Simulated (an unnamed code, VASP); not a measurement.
# How long does r²SCAN take for Cd2P3I?

The system is a crystal of composition Cd2P3I. A relaxation of cell and atoms at the r²SCAN+rVV10 level (12 atoms, 4×4×4 k mesh) took 24 s in the unnamed code, on one NVIDIA H100 GPU and 2 threads of an AMD EPYC 7R13 (Zen 3).

Starting cell: 12 atoms, space group C2/c, edges of 6.184, 6.184 and 7.470 Å, angles of 96.4°, 96.4° and 96.8°, 23.30 Å³ per atom. Relaxation of cell and atoms, computed with the unnamed code. Further output: fields on a grid. Settings: plane waves to 500 eV with PAW; a 4×4×4 k mesh; no spin polarisation. r²SCAN+rVV10 took 24 s on one NVIDIA H100 GPU and 2 threads of an AMD EPYC 7R13 (Zen 3). Result: relaxed volume 23.80 Å³/atom, gap 1.51 eV.

The cell is the same as at the start above. Single point with forces and stress, computed with VASP 6.6.1. Settings: plane waves to 500 eV with PAW (Cd, I, P); a 4×4×4 k mesh; no spin polarisation; PBEsol. Result: gap 1.16 eV, pressure 0.2 GPa, largest force 0.054 eV/Å.

Times are wall-clock times, each measured once on a shared host, where other jobs can slow it. Other jobs may have used the GPU too. The times of the unnamed code are those of a development build of December 2026. Gaps are read on the k mesh, which can miss the band edges. The results hold for the settings shown, and need not be converged.
